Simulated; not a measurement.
# Timings for GaH3S3: PBE, CCSD(T) and more

GaH3S3 (SMILES [SH][Ga]([SH])[SH]) has 7 atoms, and is taken here as neutral and with spin multiplicity 1. A run at the CCSD(T)/def2-QZVPP level (389 basis functions) took 14 s, on one NVIDIA H100 GPU and 2 threads of an AMD EPYC 7R13 (Zen 3).

Neighbour distances: Ga–S 2.19 to 2.20 Å, S–H 1.34 Å. Single points, run with an electronic-structure code.

| Method | Basis | Energy (hartree) | Correlation energy (hartree) | HOMO–LUMO gap (eV) | Dipole (D) | Wall time | Hardware | Notes |
| --- | --- | --- | --- | --- | --- | --- | --- | --- |
| PBE-D4 | def2-TZVPP (216 functions) | −3120.59569 | – | 4.59 | 1.41 | 4.3 s | 2 threads, AMD EPYC 7R13 (Zen 3) | also forces |
| r²SCAN-D4 | def2-TZVPP (216 functions) | −3121.30758 | – | 5.12 | 1.50 | 8.0 s | 2 threads, AMD EPYC 7R13 (Zen 3) | also forces |
| B3LYP-D4 | def2-TZVPP (216 functions) | −3121.51010 | – | 6.16 | 1.43 | 9.0 s | 2 threads, AMD EPYC 7R13 (Zen 3) | also forces |
| PBE0-D4 | def2-TZVPP (216 functions) | −3120.73329 | – | 6.71 | – | 6.5 s | 2 threads, AMD EPYC 7R13 (Zen 3) |  |
| ωB97M-V | def2-TZVPP (216 functions) | −3121.22175 | – | 10.76 | 1.44 | 18 s | 2 threads, AMD EPYC 7R13 (Zen 3) | also forces |
| B2PLYP | def2-TZVPP (216 functions) | −3120.64805 | – | – | – | 10 s | 2 threads, AMD EPYC 7R13 (Zen 3) | 24 frozen orbitals |
| CCSD(T) | def2-TZVPP (216 functions) | −3118.59024 | −0.83574 | – | – | 4.1 s | 1 × NVIDIA H100 + 2 threads, AMD EPYC 7R13 (Zen 3) | 24 frozen orbitals |
| CCSD(T) | def2-QZVPP (389 functions) | −3118.94113 | −1.11356 | – | – | 14 s | 1 × NVIDIA H100 + 2 threads, AMD EPYC 7R13 (Zen 3) | 24 frozen orbitals |

No ratio to PBE-D4/def2-TZVPP is drawn for the higher levels, because of different hardware or settings or possibly different loads on the hosts.

Neighbour distances at the start: Ga–S 2.24 to 2.26 Å, S–H 1.33 Å. Geometry optimisation, run with an electronic-structure code. Settings: def2-TZVP (177 functions). PBE0-D4 took 17 s on one NVIDIA H100 GPU and 2 threads of an AMD EPYC 7R13 (Zen 3). Result: energy −3120.73122 hartree, dipole 1.54 D.

The CCSD(T)/def2-QZVPP run was launched with `dft run in.yaml --threads 2 --pin off --events-out ev --progress --plain --max-ram 22528MiB --backend cuda --devices 0, --max-vram 18GiB`.

Each time is the wall time of a single run on a host shared with other jobs, which makes it rough. Other jobs may have used the GPU too. The times of the program are those of a development build of December 2026. Unless noted, its times include a search for a lower state from other starts. The results hold for the settings shown, and need not be converged.
